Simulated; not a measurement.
# The cost of calculations on Li6Ti2O7

The system is a periodic cell of composition Li6Ti2O7. A run at the r²SCAN level (30 atoms, 3×3×8 k mesh) took 2.1 min, on 1 thread of an AMD EPYC 7R13 (Zen 3).

Cell: 30 atoms, space group P4_2nm, edges of 10.089, 10.089 and 2.963 Å, angles of 90°, 10.05 Å³ per atom. Single points with forces, stress, populations and field gradients, run with an electronic-structure code. Settings: a 3×3×8 k mesh; no spin polarisation. Each one ran with 1 thread of an AMD EPYC 7R13 (Zen 3).

| Method | Basis | Gap (eV) | Pressure (GPa) | Largest force (eV/Å) | Wall time |
| --- | --- | --- | --- | --- | --- |
| PBE | PAW, 420 eV | 2.54 | −1.9 | 0.255 | 69 s |
| r²SCAN | PAW, 500 eV | 2.90 | −5.3 | 0.500 | 2.1 min |

No ratio is drawn from the two times, since the runs differ in settings.

The r²SCAN run was launched with `dft run input.yaml --threads 1 --pin off --max-ram 2560MiB --backend cpu --events-out ev --progress --plain --runs-dir out`.

Times are wall-clock times, each measured once on a host shared with other jobs, which makes it rough. The program was a development build of December 2026, and later builds may differ in speed. Gaps are read on the k mesh, which can miss the band edges. The results hold for the settings shown, and need not be converged.
